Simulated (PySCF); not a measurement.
# What BLYP and MP2 cost for CH6BCl2P

CH6BCl2P (SMILES C[B-]([PH3+])(Cl)Cl) has 11 atoms, and is taken here as neutral and with spin multiplicity 1. A run at the MP2/def2-SVPD level (166 basis functions) needed 4.1 min in PySCF, on 1 thread of an Intel Xeon at 2.5 GHz (Skylake/Cascade Lake). Every run below took under five minutes.

Neighbour distances include: B–Cl 1.85 Å, B–P 2.00 Å, B–C 1.58 Å, P–H 1.40 to 1.41 Å. Single points with forces, run with PySCF 2.14.0. Hardware for each run: 1 thread of an Intel Xeon at 2.5 GHz (Skylake/Cascade Lake).

| Method | Basis | Energy (hartree) | Correlation energy (hartree) | HOMO–LUMO gap (eV) | Dipole (D) | Wall time | Notes |
| --- | --- | --- | --- | --- | --- | --- | --- |
| BLYP | cc-pVDZ (112 functions) | −1328.32640 | – | 5.50 | 5.01 | 2.1 min |  |
| TPSS | cc-pVDZ (112 functions) | −1328.48997 | – | 5.85 | 5.16 | 2.8 min |  |
| HF | def2-SVP (112 functions) | −1325.41926 | – | 14.34 | 5.71 | 35 s |  |
| B3LYP | 6-31G* (99 functions) | −1328.39165 | – | 7.30 | 5.41 | 1.7 min | Cartesian functions |
| PBE0 | def2-SVP (112 functions) | −1327.44307 | – | 7.77 | 5.25 | 96 s |  |
| MP2 | def2-SVPD (166 functions) | −1326.12596 | −0.68584 | – | – | 4.1 min | 17 frozen orbitals |

On like hardware and at like settings, TPSS/cc-pVDZ took about 1.3 times as long as BLYP/cc-pVDZ. No ratio to BLYP/cc-pVDZ is drawn for B3LYP/6-31G*, PBE0/def2-SVP or MP2/def2-SVPD, since the runs differ in settings.

The MP2/def2-SVPD run was launched with `OMP_NUM_THREADS=1 python run.py`.

Each time is the wall time of a single run on a host shared with other jobs, which makes it rough. The results hold for the settings shown, and need not be converged.
